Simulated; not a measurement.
# What PBEsol and HSE06 cost for Sr3CaTi4O12

The system is a periodic cell of composition Sr3CaTi4O12. A run at the HSE06 level (40 atoms, 1×1×1 shifted k mesh) took 36 s, on one NVIDIA H100 GPU and 2 threads of an AMD EPYC 7R13 (Zen 3).

Cell: 40 atoms, space group Cc, edges of 7.748 Å, angles of 90°, 11.63 Å³ per atom. Single point with forces, populations and analysis of states, computed with an electronic-structure code. Settings: plane waves to 420 eV with PAW; a 1×1×1 shifted k mesh; no spin polarisation; symmetry off. HSE06 took 36 s on one NVIDIA H100 GPU and 2 threads of an AMD EPYC 7R13 (Zen 3). Result: gap 4.56 eV, largest force 0.150 eV/Å.

Starting cell: 40 atoms, edges of 7.764 Å, angles of 90°, 11.70 Å³ per atom. Relaxation of the atoms and part of the cell, run with an electronic-structure code. Further output: populations and fields on a grid. Settings: plane waves to 420 eV with PAW; a 1×1×1 shifted k mesh; no spin polarisation; symmetry off. PBEsol took 87 s on one NVIDIA H100 GPU and 2 threads of an AMD EPYC 7R13 (Zen 3). Result: relaxed volume 11.63 Å³/atom, gap 2.95 eV.

The HSE06 run was launched with `dft run in.yaml --threads 2 --pin off --max-ram 30400MiB --runs-dir r --events-out ev --progress --plain --backend cuda --devices 0, --max-vram 18GiB`.

Times are wall-clock times, each measured once on a host shared with other jobs, which makes it rough. Other jobs may have used the GPU too. The program was a development build of December 2026, and later builds may differ in speed. Gaps are read on the k mesh, which can miss the band edges. The 1×1×1 mesh is coarse, and a denser one would cost more. The results hold for the settings shown, and need not be converged.
